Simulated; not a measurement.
# C4H12Cl2N2Si: results and run times by method

C4H12Cl2N2Si has 21 atoms, and is taken here as neutral and with spin multiplicity 3, which need not be its ground state. A run at the PBE0-D4/def2-TZVP level (369 basis functions) finished in 80 s, on 4 threads of an Arm Neoverse V1. Every run below took under five minutes.

Neighbour distances: Si–Cl 2.08 Å, Si–N 1.71 Å, C–N 1.45 Å, C–H 1.10 to 1.11 Å. Single points, computed with an electronic-structure code. Settings: def2-TZVP (369 functions); unrestricted; no search from other starts. Each one ran with 4 threads of an Arm Neoverse V1.
- PBE-D4 (started from an earlier run): 23 s; energy −1478.26969 hartree
- r²SCAN-D4 (started from an earlier run): 82 s; energy −1478.87673 hartree
- PBE0-D4: 80 s; energy −1478.38326 hartree

No ratio to PBE-D4 is drawn for r²SCAN-D4 or PBE0-D4, because of different settings or a start from an earlier run.

The PBE0-D4 run was launched with `dft run in.yaml --threads 4 --pin off --events-out ev --progress --plain --max-ram 6963MiB`.

Each time is the wall time of a single run on a shared host, where other jobs can slow it. The program was a development build of December 2026, and later builds may differ in speed. The results hold for the settings shown, and need not be converged.
